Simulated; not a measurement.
# The cost of calculations on C4H12BNO2

C4H12BNO2 has 20 atoms, and is taken here as neutral and with spin multiplicity 1. A run at the CCSD(T)/def2-TZVPP level finished in 17 s, on one NVIDIA H100 GPU and 4 threads of an AMD EPYC 7R13 (Zen 3). Every run below took under a minute.

Neighbour distances include: C–O 1.40 to 1.41 Å, B–O 1.37 Å, B–N 1.41 Å, C–C 1.51 Å. Single points, run with an electronic-structure code. Settings: def2-TZVPP.

| Method | Energy (hartree) | Dipole (D) | Wall time | Hardware | Notes |
| --- | --- | --- | --- | --- | --- |
| LDA | −386.69351 | 1.64 | 6.5 s | 8 threads, Intel Xeon at 2.5 GHz (Skylake/Cascade Lake) | also forces |
| PBE-D4 | −389.51484 | 1.58 | 9.4 s | 8 threads, Intel Xeon at 2.5 GHz (Skylake/Cascade Lake) | also forces |
| B97M-V | −389.95892 | 1.58 | 21 s | 8 threads, Intel Xeon at 2.5 GHz (Skylake/Cascade Lake) | also forces |
| r²SCAN-D4 | −389.78026 | 1.61 | 13 s | 8 threads, Intel Xeon at 2.5 GHz (Skylake/Cascade Lake) | also forces |
| B3LYP-D4 | −390.03684 | 1.64 | 16 s | 8 threads, Intel Xeon at 2.5 GHz (Skylake/Cascade Lake) | also forces |
| PBE0-D4 | −389.55309 | 1.64 | 16 s | 8 threads, Intel Xeon at 2.5 GHz (Skylake/Cascade Lake) | also forces |
| ωB97M-V | −389.83066 | 1.64 | 37 s | 8 threads, Intel Xeon at 2.5 GHz (Skylake/Cascade Lake) | also forces |
| B2PLYP | −389.68027 | – | 25 s | 8 threads, Intel Xeon at 2.5 GHz (Skylake/Cascade Lake) |  |
| MP2 | −389.09969 | – | 17 s | 8 threads, Intel Xeon at 2.5 GHz (Skylake/Cascade Lake) |  |
| CCSD(T) | −389.21916 | – | 17 s | 1 × NVIDIA H100 + 4 threads, AMD EPYC 7R13 (Zen 3) |  |

At the same numerical settings on the same kind of machine, r²SCAN-D4 took about 1.3 times as long as PBE-D4, and ωB97M-V about 3.9 times. No ratio to PBE-D4 is drawn for B2PLYP, MP2 or CCSD(T), since the runs differ in hardware or settings.

The MP2 run was launched with `dft run input.yaml --threads 8 --pin off --max-ram 18432MiB --backend cpu --events-out ev --progress --plain --runs-dir out`.

Times are wall-clock times, each measured once on a host shared with other jobs, which makes it rough. Other jobs may have used the GPU too. The program was a development build of December 2026, and later builds may differ in speed. Unless noted, its times include a search for a lower state from other starts. The results hold for the settings shown, and need not be converged.
